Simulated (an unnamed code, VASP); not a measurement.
# BeSe at 8 levels of theory: results, times and hardware

The system is a crystal of composition BeSe. A run at the G₀W₀@PBE level (4 atoms, 6×6×2 k mesh) finished in 7.1 min in the unnamed code, on 2 threads of an Arm Neoverse V1.

Cell: 4 atoms, space group P6_3/mmc, edges of 3.515, 3.515 and 5.550 Å, angles of 90°, 90° and 120°, 14.84 Å³ per atom. Single points, computed with the unnamed code. Settings: no spin polarisation.

| Method | Basis | k mesh | Gap (eV) | Pressure (GPa) | Wall time | Hardware | Notes |
| --- | --- | --- | --- | --- | --- | --- | --- |
| PBE | PAW, 420 eV | 12×12×6 | 0.46 | 0.2 | 4.5 s | 2 threads, Arm Neoverse V1 | also forces, stress and bands on a path |
| r²SCAN | PAW, 500 eV | 12×12×6 | 0.76 | 0.0 | 9.3 s | 2 threads, Arm Neoverse V1 | also forces, stress and bands on a path |
| HSE06 | PAW, 420 eV | 6×6×2 | 1.07 | −1.3 | 16 s | 4 threads, Arm Neoverse N1 | also forces and stress |
| HSE06 | PAW, 420 eV | 6×6×4 | 1.07 | −1.5 | 74 s | 2 threads, Arm Neoverse V1 | also forces, stress and bands on a path |
| PBE0 | PAW, 420 eV | 6×6×4 | 1.75 | −1.4 | 75 s | 2 threads, Arm Neoverse V1 | also forces, stress and bands on a path |
| G₀W₀@HSE06 | PAW, 420 eV | 6×6×2 | 1.23 | – | 3.5 min | 2 threads, Arm Neoverse V1 | 223 empty bands; screening to 140 eV; contour deformation |
| G₀W₀@LDA | PAW, 420 eV | 6×6×2 | 0.97 | – | 99 s | 2 threads, Arm Neoverse V1 | 223 empty bands; screening to 140 eV; contour deformation |
| G₀W₀@PBE | PAW, 420 eV | 6×6×2 | 1.11 | – | 7.1 min | 2 threads, Arm Neoverse V1 | 410 empty bands; screening to 210 eV; contour deformation |

No ratio to PBE is drawn for the higher levels, since the runs differ in hardware or settings. The 1.23 eV of G₀W₀@HSE06 is a quasiparticle gap; its starting point has 1.07 eV.

The starting cell is the same as above. Relaxation of cell and atoms, run with VASP 6.6.1. Settings: plane waves to 600 eV with PAW (Be, Se); a 6×6×4 k mesh; no spin polarisation. HSE06 result: relaxed volume 14.58 Å³/atom, gap 1.06 eV.

HSE06 includes a first relaxation with PBE.

Starting cell: 4 atoms, space group P6_3/mmc, edges of 3.520, 3.520 and 5.546 Å, angles of 90°, 90° and 120°, 14.88 Å³ per atom. Relaxations of cell and atoms, run with the unnamed code. Settings: a 12×12×4 k mesh; no spin polarisation. Hardware for each run: 2 threads of an Arm Neoverse V1.

| Method | Basis | Relaxed volume (Å³/atom) | Gap (eV) | Wall time | Notes |
| --- | --- | --- | --- | --- | --- |
| PBEsol | PAW, 420 eV | 14.44 | 0.44 | 12 s | also fields on a grid |
| r²SCAN | PAW, 500 eV | 14.84 | 0.76 | 19 s |  |

The G₀W₀@PBE run was launched with `dft run input.yaml --threads 2 --pin off --max-ram 3686MiB --backend cpu --events-out ev --progress --plain --runs-dir out`.

Times are wall-clock times, each measured once on a host shared with other jobs, which makes it rough. The unnamed code was a development build of December 2026, and later builds may differ in speed. Gaps are read on the k mesh, which can miss the band edges. Results belong to these settings; their convergence is not shown here.
